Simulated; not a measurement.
Timings for CAl2: PBE, CCSDT(Q) and more

CAl2 has 3 atoms, and is taken here as neutral and with spin multiplicity 1. A run at the CCSDT(Q)/cc-pVTZ level (98 basis functions) finished in 39 s, on one NVIDIA H100 GPU and 2 threads of an AMD EPYC 7R13 (Zen 3).

Neighbour distances: Al–Al 2.68 Å, Al–C 1.90 Å. Single points, computed with an electronic-structure code.

Method    Basis                       Energy (hartree)  Correlation energy (hartree)  Wall time  Hardware                                            Notes
PBE       cc-pVDZ (50 functions)      −522.39788        –                             40 s       1 thread, Arm Neoverse V1                           unrestricted
r²SCAN    cc-pVDZ (50 functions)      −522.63494        –                             1.7 min    1 thread, Arm Neoverse V1                           unrestricted
HF        cc-pVDZ (50 functions)      −521.50673        –                             7.5 s      1 thread, Arm Neoverse V1                           unrestricted
B3LYP     cc-pVDZ (50 functions)      −522.75379        –                             36 s       1 thread, Arm Neoverse V1                           unrestricted
PBE0      cc-pVDZ (50 functions)      −522.43483        –                             50 s       1 thread, Arm Neoverse V1                           unrestricted
ωB97M-V   cc-pVDZ (50 functions)      −522.66458        –                             47 s       1 thread, Arm Neoverse V1                           unrestricted
B2PLYP    cc-pVDZ (50 functions)      −522.42540        –                             25 s       1 thread, Arm Neoverse V1                           11 frozen orbitals; unrestricted
MP2       6-31G (35 functions)        −521.52585        −0.07494                      4.8 s      1 thread, Arm Neoverse V1                           11 frozen orbitals; unrestricted; also forces
RPA@PBE   cc-pVDZ (50 functions)      −521.83434        −0.40220                      56 s       1 thread, Arm Neoverse V1                           11 frozen orbitals; unrestricted
CCSD(T)   cc-pVDZ (50 functions)      −521.69956        −0.25828                      12 s       1 thread, Arm Neoverse V1                           11 frozen orbitals
CCSD(T)   def2-QZVPP (197 functions)  −521.77922        −0.30845                      3.4 min    1 thread, Arm Neoverse V2                           11 frozen orbitals
CCSDT(Q)  cc-pVDZ (50 functions)      −521.70573        −0.26445                      31 s       1 thread, Arm Neoverse V1                           11 frozen orbitals
CCSDT(Q)  cc-pVTZ (98 functions)      −521.76686        −0.30378                      39 s       1 × NVIDIA H100 + 2 threads, AMD EPYC 7R13 (Zen 3)  11 frozen orbitals

On like hardware and at like settings, CCSDT(Q)/cc-pVDZ took about 2.6 times as long as CCSD(T)/cc-pVDZ. No ratio to CCSD(T)/cc-pVDZ is drawn for CCSDT(Q)/cc-pVTZ, since the runs differ in hardware and settings. ⟨S²⟩ of the unrestricted determinant reaches 2.83, against 0.00 for a pure spin state. CCSDT(Q)/cc-pVDZ lies 6.17 millihartree below CCSD(T)/cc-pVDZ.

The CCSDT(Q)/cc-pVTZ run was launched with:
    dft run in.yaml --threads 2 --pin off --events-out ev --progress --plain --max-ram 24576MiB --backend cuda --devices 0, --max-vram 18GiB

Times are wall-clock times, each measured once on a host shared with other jobs, which makes it rough. Other jobs may have used the GPU too. The program was a development build of December 2026, and later builds may differ in speed. Unless noted, its times include a search for a lower state from other starts. The results hold for the settings shown, and need not be converged.
